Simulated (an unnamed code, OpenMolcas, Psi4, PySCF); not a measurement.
GeH2O2 at 15 levels of theory: results, times and hardware

GeH2O2 (SMILES [OH][Ge][OH]) has 5 atoms, and is taken here as neutral and with spin multiplicity 1. A run at the CCSD(T)/def2-SVPD level (100 basis functions) finished in 18 s in the unnamed code, on 1 thread of an Intel Xeon 6975P-C (Granite Rapids).

Neighbour distances: Ge–O 1.79 Å, O–H 0.96 Å. Single points, computed with the unnamed code. Settings: def2-SVPD (100 functions). Each one ran with 1 thread of an Intel Xeon 6975P-C (Granite Rapids).

Method    Energy (hartree)  Correlation energy (hartree)  HOMO–LUMO gap (eV)  Wall time  Notes
BLYP      −2228.38884       –                             4.48                3.3 s
revPBE    −2228.13999       –                             4.49                3.0 s
r²SCAN    −2228.26069       –                             4.83                5.7 s
HF        −2225.93421       –                             11.88               2.0 s
HSE06     −2227.91434       –                             5.60                4.5 s
PBE0      −2227.92002       –                             6.38                3.9 s
ωB97M-V   −2228.18959       –                             10.63               23 s
PBE-QIDH  −2227.52860       –                             –                   6.0 s      11 frozen orbitals
MP2       −2226.55430       −0.62009                      –                   2.3 s      11 frozen orbitals
RPA@PBE   −2226.79809       −0.91022                      –                   6.0 s      11 frozen orbitals
CCSD(T)   −2226.57678       −0.64258                      –                   18 s       11 frozen orbitals

With matching settings and hardware, PBE-QIDH took about 1.8 times as long as BLYP, MP2 about 0.70 times and RPA@PBE about 1.8 times. A ratio under one can come from fewer iterations or a quieter host. No ratio to BLYP is drawn for CCSD(T), since the runs differ in settings. MP2 gives 97 % of the correlation energy of CCSD(T).

The geometry is the same as above. Single points, computed with PySCF 2.14.0. Settings: def2-SVPD (100 functions). Each run used 1 thread of an Arm Neoverse V1.

Method   Energy (hartree)  Correlation energy (hartree)  HOMO–LUMO gap (eV)  Dipole (D)  Notes
PBE      −2227.87785       –                             4.48                1.46
r²SCAN   −2228.26069       –                             4.83                1.56
PBE0     −2227.92002       –                             6.38                1.46
B2PLYP   −2227.85090       –                             –                   –           11 frozen orbitals
CCSD(T)  −2226.57678       −0.64258                      –                   –           11 frozen orbitals

The geometry is the same as above. Single points, computed with Psi4 1.11. Settings: def2-SVPD (100 functions).

Method   Energy (hartree)  Correlation energy (hartree)  HOMO–LUMO gap (eV)  Dipole (D)  Hardware                                        Notes
M06-L    −2228.26076       –                             4.82                1.41        1 thread, Intel Xeon 6975P-C (Granite Rapids)   also forces
HF       −2225.93421       –                             11.88               1.55        1 thread, AMD EPYC 7571                         also forces
B3LYP    −2228.39234       –                             6.00                1.36        1 thread, Intel Xeon 6975P-C (Granite Rapids)   also forces
B2PLYP   −2227.85091       –                             –                   –           1 thread, Intel Xeon 6975P-C (Granite Rapids)   11 frozen orbitals; density fitting for correlation
MP2      −2226.55430       −0.62009                      –                   –           1 thread, AMD EPYC 7571                         11 frozen orbitals
CCSD(T)  −2226.57678       −0.64258                      –                   –           1 thread, Intel Xeon Platinum 8375C (Ice Lake)  11 frozen orbitals

No ratio to M06-L is drawn for the higher levels, since the runs differ in hardware or settings. MP2 gives 97 % of the correlation energy of CCSD(T).

The geometry is the same as above. Single points, run with OpenMolcas 26.06. Settings: def2-SVPD (100 functions). Each one ran with 1 thread of an Arm Neoverse V1.

Method   Energy (hartree)  Correlation energy (hartree)  HOMO–LUMO gap (eV)  Dipole (D)  Notes
PBE      −2227.87785       –                             4.48                1.46        also forces
r²SCAN   −2228.26058       –                             4.83                1.56        also forces
HF       −2225.93421       –                             11.88               1.55        also forces
PBE0     −2227.92003       –                             6.38                1.46        also forces
B2PLYP   −2227.85091       –                             –                   –           11 frozen orbitals
MP2      −2226.55430       −0.62009                      –                   –           11 frozen orbitals
CCSD(T)  −2226.57678       −0.64258                      –                   –           11 frozen orbitals; Cholesky decomposition

The CCSD(T) (unnamed code) run was launched with:
    dft run input.yaml --threads 1 --pin off --max-ram 3480MiB --events-out events.jsonl --progress --plain --runs-dir runs

Times are wall-clock times, each measured once on a shared host, where other jobs can slow it. The times of the unnamed code are those of a development build of December 2026. Unless noted, its times include a search for a lower state from other starts. The results hold for the settings shown, and need not be converged.
